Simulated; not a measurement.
How long does r²SCAN take for LiMgN2H2Br?

LiMgN2H2Br has 7 atoms, and is taken here as neutral and with spin multiplicity 1. A run at the r²SCAN-D4/def2-SVP level (97 basis functions) needed 4.2 s, on 1 thread of an Arm Neoverse V1. Every run below took under ten seconds.

Neighbour distances include: Mg–Br 2.42 Å, Li–Br 2.60 Å, Mg–N 1.94 Å, Li–Mg 2.67 Å. Single points, run with an electronic-structure code. Hardware for each run: 1 thread of an Arm Neoverse V1.

Method     Basis                    Energy (hartree)  Wall time  Notes
r²SCAN-D4  def2-SVP (97 functions)  −2891.96252       4.2 s      no search from other starts
HF         STO-3G (44 functions)    −2857.90607       0.34 s

No ratio is drawn from the two times, since the runs differ in settings.

The r²SCAN-D4/def2-SVP run was launched with:
    dft run input.yaml --threads 1 --pin off --max-ram 2610MiB --events-out events.jsonl --progress --plain --runs-dir runs

Each time is the wall time of a single run on a host shared with other jobs, which makes it rough. The times of the program are those of a development build of December 2026. Unless noted, its times include a search for a lower state from other starts. The results hold for the settings shown, and need not be converged.
